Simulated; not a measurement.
# Cs2TaTlF6: results and run times by method

The system is a crystal of composition Cs2TaTlF6. A run at the r²SCAN level (10 atoms, 6×6×6 k mesh) finished in 22 min, on 2 threads of an Arm Neoverse N1.

Cell: 10 atoms, space group Fm-3m, edges of 6.693 Å, angles of 60°, 21.20 Å³ per atom. Single points with forces, stress, Bader charges, populations and fields on a grid, run with an electronic-structure code. Settings: plane waves to 500 eV with PAW; a 6×6×6 k mesh; spin-polarised. Hardware for each run: 2 threads of an Arm Neoverse N1.

| Method | Gap (eV) | Pressure (GPa) | Largest force (eV/Å) | Net moment (μB) | Wall time |
| --- | --- | --- | --- | --- | --- |
| PBE | none | 1.9 | 0.068 | 2.00 | 1.8 min |
| r²SCAN | 0.48 | 0.1 | 0.120 | 2.00 | 22 min |

No ratio is drawn from the two times, since the runs differ in settings. r²SCAN gives a gap of 0.48 eV where PBE gives none.

The r²SCAN run was launched with `dft run input.yaml --threads 2 --pin off --max-ram 4096MiB --backend cpu --events-out ev --progress --plain --runs-dir out`.

Each time is the wall time of a single run on a shared host, where other jobs can slow it. The times of the program are those of a development build of December 2026. With spin, its times can include a search for a lower state. Gaps are read on the k mesh, which can miss the band edges. The results hold for the settings shown, and need not be converged.
